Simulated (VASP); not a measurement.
# How long does r²SCAN take for CmCu?

The system is a periodic cell of composition CmCu. A run at the r²SCAN level (4 atoms, 10×10×5 k mesh) took 99 min in VASP, with 1 MPI rank on an Intel Xeon.

Cell: 4 atoms, edges of 3.534, 4.963 and 7.019 Å, angles of 45°, 90° and 90°, 21.76 Å³ per atom. Single points with forces, stress and populations, computed with VASP 6.6.1. Settings: a 10×10×5 k mesh; spin-polarised.
- PBE (plane waves to 600 eV with PAW (Cm, Cu); also fields on a grid): 25 min with 1 MPI rank on an AMD EPYC (Zen 5); no gap, pressure 0.1 GPa
- PBEsol (plane waves to 600 eV with PAW (Cm, Cu); also fields on a grid): 23 min with 1 MPI rank on an AMD EPYC (Zen 5); no gap, pressure −4.6 GPa
- r²SCAN (plane waves to 800 eV with PAW (Cm, Cu)): 99 min with 1 MPI rank on an Intel Xeon; no gap, pressure −1.4 GPa

No ratio to PBE is drawn for r²SCAN, since the runs differ in hardware and settings. The time of r²SCAN includes a first step with PBE, which took 35 min.

Each step of the r²SCAN run was launched with `mpirun -np 1 vasp_std > vasp.out`.

Each time is the wall time of a single run on a shared host, where other jobs can slow it. Some runs may not have reached the lowest state. Results belong to these settings; their convergence is not shown here.
